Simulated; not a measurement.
# How long does r²SCAN take for AlSiNH5Cl?

AlSiNH5Cl has 9 atoms, and is taken here as neutral and with spin multiplicity 1. A run at the r²SCAN-D4/def2-SVP level (93 basis functions) needed 3.3 s, on 1 thread of an Arm Neoverse V2. Every run below took under ten seconds.

Neighbour distances include: Al–Cl 2.04 Å, Al–Si 2.57 Å, Si–N 1.78 Å, Al–N 2.13 Å. Single points, computed with an electronic-structure code. Hardware for each run: 1 thread of an Arm Neoverse V2.
- r²SCAN-D4 (def2-SVP, 93 functions; no search from other starts): 3.3 s; energy −1049.44948 hartree, HOMO–LUMO gap 2.77 eV
- HF (STO-3G, 37 functions): 0.22 s; energy −1035.91009 hartree

No cost ratio is given, since the runs differ in settings.

The r²SCAN-D4/def2-SVP run was launched with `dft run input.yaml --threads 1 --pin off --max-ram 2610MiB --events-out events.jsonl --progress --plain --runs-dir runs`.

Each time is the wall time of a single run on a shared host, where other jobs can slow it. The times of the program are those of a development build of December 2026. Unless noted, its times include a search for a lower state from other starts. The results hold for the settings shown, and need not be converged.
